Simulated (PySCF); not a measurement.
# How long does B3LYP take for C7H22Si3?

C7H22Si3 (SMILES CC(C)C([SiH3])CC([SiH3])C[SiH3]) has 32 atoms, and is taken here as neutral and with spin multiplicity 1. An NMR calculation at the B3LYP/6-31G* level (196 basis functions) took 51 s in PySCF, on 1 thread of an Intel Xeon Platinum 8488C (Sapphire Rapids). Every run below took under five minutes.

Neighbour distances: Si–C 1.91 Å, C–C 1.53 to 1.54 Å, Si–H 1.46 to 1.47 Å, C–H 1.09 to 1.10 Å. NMR calculations, computed with PySCF 2.14.0 (with in-house routines). Settings: 6-31G* (196 functions); density fitting. Each one ran with 1 thread of an Intel Xeon Platinum 8488C (Sapphire Rapids).

| Method | Mean C shielding (ppm) | Mean H shielding (ppm) | HOMO–LUMO gap (eV) | Wall time |
| --- | --- | --- | --- | --- |
| B3LYP | 163.9 | 30.12 | 8.24 | 51 s |
| PBE0 | 169.2 | 29.97 | 8.63 | 59 s |

Times are wall-clock times, each measured once on a shared host, where other jobs can slow it. Results belong to these settings; their convergence is not shown here.
